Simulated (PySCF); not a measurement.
What BHandHLYP and PBE0 cost for C5H10GeSi

C5H10GeSi (SMILES [SiH3]C1=C[CH]([GeH3])C=C1) has 17 atoms, and is taken here as neutral and with spin multiplicity 1. An NMR calculation at the PBE0/pcSseg-1 level (200 basis functions) needed 32 s in PySCF, on 1 thread of an Arm Neoverse V1. Every run below took under a minute.

Neighbour distances include: Ge–C 2.00 Å, Si–C 1.87 Å, C–C 1.36 to 1.48 Å, Ge–H 1.53 to 1.54 Å. NMR calculation, computed with PySCF 2.14.0 (with in-house routines). Settings: pcSseg-1 (200 functions); density fitting. BHandHLYP took 31 s on 1 thread of an Intel Xeon Platinum 8488C (Sapphire Rapids). Result: mean C shielding 56.5 ppm, mean H shielding 26.64 ppm, HOMO–LUMO gap 7.55 eV.

Neighbour distances include: Ge–C 2.00 Å, Si–C 1.87 Å, C–C 1.36 to 1.48 Å, Ge–H 1.53 to 1.54 Å. NMR calculation, computed with PySCF 2.14.0 (with in-house routines). Settings: pcSseg-1 (200 functions); density fitting. PBE0 took 32 s on 1 thread of an Arm Neoverse V1. Result: mean C shielding 58.6 ppm, mean H shielding 26.32 ppm, HOMO–LUMO gap 5.71 eV.

Times are wall-clock times, each measured once on a shared host, where other jobs can slow it. Results belong to these settings; their convergence is not shown here.
